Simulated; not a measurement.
# Zn3N2 at 5 levels of theory: results, times and hardware

The system is a crystal of composition Zn3N2. A run at the HSE06 level (10 atoms, 6×6×2 k mesh) needed 3.4 min, on one NVIDIA H100 GPU and 2 threads of an AMD EPYC 7R13 (Zen 3).

Cell: 10 atoms, space group P6_3/mmc, edges of 3.366, 3.366 and 11.862 Å, angles of 90°, 90° and 120°, 11.64 Å³ per atom. Single points with forces, stress and bands on a path, computed with an electronic-structure code. Settings: no spin polarisation.
- PBE (plane waves to 420 eV with PAW; 12×12×2 mesh): 19 s on 2 threads of an AMD EPYC 7R13 (Zen 3); no gap, pressure 5.1 GPa, largest force 0.019 eV/Å
- r²SCAN (plane waves to 500 eV with PAW; 12×12×2 mesh): 34 s on 2 threads of an AMD EPYC 7R13 (Zen 3); no gap, pressure 0.0 GPa, largest force 0.002 eV/Å
- HSE06 (plane waves to 420 eV with PAW; 6×6×2 mesh): 3.4 min on one NVIDIA H100 GPU and 2 threads of an AMD EPYC 7R13 (Zen 3); gap 0.55 eV, pressure 1.3 GPa, largest force 0.015 eV/Å
- PBE0 (plane waves to 420 eV with PAW; 6×6×2 mesh): 3.9 min on one NVIDIA H100 GPU and 2 threads of an AMD EPYC 7R13 (Zen 3); gap 1.18 eV, pressure 1.0 GPa, largest force 0.010 eV/Å

No ratio to PBE is drawn for r²SCAN, HSE06 or PBE0, since the runs differ in hardware or settings.

Starting cell: 10 atoms, space group P6_3/mmc, edges of 3.402, 3.402 and 12.032 Å, angles of 90°, 90° and 120°, 12.06 Å³ per atom. Relaxations of cell and atoms, computed with an electronic-structure code. Settings: a 12×12×2 k mesh; no spin polarisation. Hardware for each run: 2 threads of an AMD EPYC 7R13 (Zen 3).
- PBEsol (plane waves to 420 eV with PAW; also fields on a grid): 82 s; relaxed volume 11.52 Å³/atom, no gap
- r²SCAN (plane waves to 500 eV with PAW): 1.8 min; relaxed volume 11.64 Å³/atom, no gap

No cost ratio is given, since the runs differ in settings.

The r²SCAN (relaxation) run was launched with `dft run input.yaml --threads 2 --pin off --max-ram 29491MiB --backend cpu --events-out ev --progress --plain --runs-dir out`.

Each time is the wall time of a single run on a host shared with other jobs, which makes it rough. Other jobs may have used the GPU too. The times of the program are those of a development build of December 2026. Gaps are read on the k mesh, which can miss the band edges. Results belong to these settings; their convergence is not shown here.
